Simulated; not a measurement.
# CH9GaN2Si at 11 levels of theory: results, times and hardware

CH9GaN2Si (SMILES C[Si](N)(N)[GaH2]) has 14 atoms, and is taken here as neutral and with spin multiplicity 1. A run at the CCSD(T)/def2-SVP level (137 basis functions) finished in 15 s, on 4 threads of an Arm Neoverse V2. Every run below took under a minute.

Neighbour distances include: Ga–Si 2.43 Å, Si–N 1.72 to 1.73 Å, Si–C 1.88 Å, Ga–H 1.58 Å. Single points, computed with an electronic-structure code. Each run used 4 threads of an Arm Neoverse V2.

| Method | Basis | Energy (hartree) | Correlation energy (hartree) | HOMO–LUMO gap (eV) | Dipole (D) | Wall time | Notes |
| --- | --- | --- | --- | --- | --- | --- | --- |
| LDA | def2-TZVPP (309 functions) | −2362.00380 | – | 2.56 | – | 1.8 s |  |
| BLYP-D4 | def2-TZVPP (309 functions) | −2367.52768 | – | 2.66 | – | 2.8 s |  |
| B97M-V | def2-TZVPP (309 functions) | −2367.05285 | – | 3.04 | – | 12 s |  |
| r²SCAN-D4 | def2-TZVPP (309 functions) | −2367.38692 | – | 3.13 | 1.58 | 6.5 s | also forces |
| HSE06-D4 | def2-TZVPP (309 functions) | −2366.94619 | – | 3.82 | – | 4.9 s |  |
| PBE0-D4 | def2-TZVPP (309 functions) | −2366.96277 | – | 4.58 | – | 4.6 s |  |
| r²SCAN0-D4 | def2-TZVPP (309 functions) | −2367.34073 | – | 4.85 | – | 7.5 s |  |
| PBE-QIDH | def2-TZVPP (309 functions) | −2366.51204 | – | – | – | 8.5 s | 17 frozen orbitals |
| MP2 | def2-TZVPP (309 functions) | −2365.28806 | −0.96422 | – | – | 5.0 s | 17 frozen orbitals |
| RPA@PBE | def2-TZVPP (309 functions) | −2365.83579 | −1.58719 | – | – | 8.5 s | 17 frozen orbitals |
| CCSD(T) | def2-SVP (137 functions) | −2364.65520 | −0.87136 | – | – | 15 s | 17 frozen orbitals |

On like hardware and at like settings, PBE-QIDH/def2-TZVPP took about 4.7 times as long as LDA/def2-TZVPP, MP2/def2-TZVPP about 2.8 times and RPA@PBE/def2-TZVPP about 4.7 times. No ratio to LDA/def2-TZVPP is drawn for r²SCAN-D4/def2-TZVPP or CCSD(T)/def2-SVP, since the runs differ in settings.

The CCSD(T)/def2-SVP run was launched with `dft run in.yaml --threads 4 --pin off --events-out ev --progress --plain --max-ram 10444MiB`.

Times are wall-clock times, each measured once on a shared host, where other jobs can slow it. The program was a development build of December 2026, and later builds may differ in speed. Unless noted, its times include a search for a lower state from other starts. Results belong to these settings; their convergence is not shown here.
